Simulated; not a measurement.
# C4H8O2SSi at 3 levels of theory: results, times and hardware

C4H8O2SSi (SMILES CC(C=O)C(=S)O[SiH3]) has 16 atoms, and is taken here as neutral and with spin multiplicity 1. A run at the CCSD(T)/def2-SVP level (160 basis functions) took 60 s, on 4 threads of an Arm Neoverse V1. Every run below took under five minutes.

Neighbour distances include: C–S 1.65 Å, Si–O 1.75 Å, C–O 1.21 to 1.34 Å, C–C 1.51 to 1.55 Å. Single points, run with an electronic-structure code. Hardware for each run: 4 threads of an Arm Neoverse V1.

| Method | Basis | Energy (hartree) | Correlation energy (hartree) | Wall time | Notes |
| --- | --- | --- | --- | --- | --- |
| MP2 | def2-TZVPP (382 functions) | −993.89226 | −1.41875 | 15 s | 16 frozen orbitals |
| CCSD(T) | def2-SVP (160 functions) | −993.12258 | −1.24679 | 60 s | 16 frozen orbitals |

No ratio is drawn from the two times, since the runs differ in settings.

Another geometry was used too. Neighbour distances include: C–S 1.63 Å, Si–O 1.66 Å, C–O 1.20 to 1.29 Å, C–C 1.50 to 1.53 Å. Single point, run with an electronic-structure code. Settings: def2-SVP (160 functions); no search from other starts. r²SCAN-D4 took 3.3 s on 4 threads of an Arm Neoverse V1. Result: energy −994.70708 hartree.

The CCSD(T)/def2-SVP run was launched with `dft run input.yaml --threads 4 --pin off --max-ram 7830MiB --events-out events.jsonl --progress --plain --runs-dir runs`.

Each time is the wall time of a single run on a host shared with other jobs, which makes it rough. The program was a development build of December 2026, and later builds may differ in speed. Unless noted, its times include a search for a lower state from other starts. The results hold for the settings shown, and need not be converged.
